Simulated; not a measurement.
# BaCaI4: results and run times by method

The system is a crystal of composition BaCaI4. A relaxation of cell and atoms at the r²SCAN+rVV10 level (6 atoms, 4×4×4 k mesh) needed 1.8 min, on 2 threads of an AMD EPYC 7R43 (Zen 3). Every run below took under five minutes.

Starting cell: 6 atoms, space group I422, edges of 6.701 Å, angles of 111.1°, 111.1° and 106.3°, 38.51 Å³ per atom. Relaxation of cell and atoms, run with an electronic-structure code. Settings: plane waves to 500 eV with PAW; a 4×4×4 k mesh; no spin polarisation. r²SCAN+rVV10 took 1.8 min on 2 threads of an AMD EPYC 7R43 (Zen 3). Result: relaxed volume 39.71 Å³/atom, gap 2.18 eV.

Starting cell: 6 atoms, space group I4, edges of 7.415 Å, angles of 98.9°, 98.9° and 133.7°, 45.16 Å³ per atom. Relaxation of cell and atoms, run with an electronic-structure code. Settings: plane waves to 420 eV with PAW; a 4×4×4 k mesh; no spin polarisation. PBEsol took 2.3 min on 2 threads of an AMD EPYC 7R43 (Zen 3). Result: relaxed volume 38.51 Å³/atom, gap 1.71 eV.

The r²SCAN+rVV10 run was launched with `dft run input.yaml --threads 2 --pin off --max-ram 2211MiB --backend cpu --events-out ev --progress --plain --runs-dir out`.

Times are wall-clock times, each measured once on a shared host, where other jobs can slow it. The times of the program are those of a development build of December 2026. Gaps are read on the k mesh, which can miss the band edges. The results hold for the settings shown, and need not be converged.
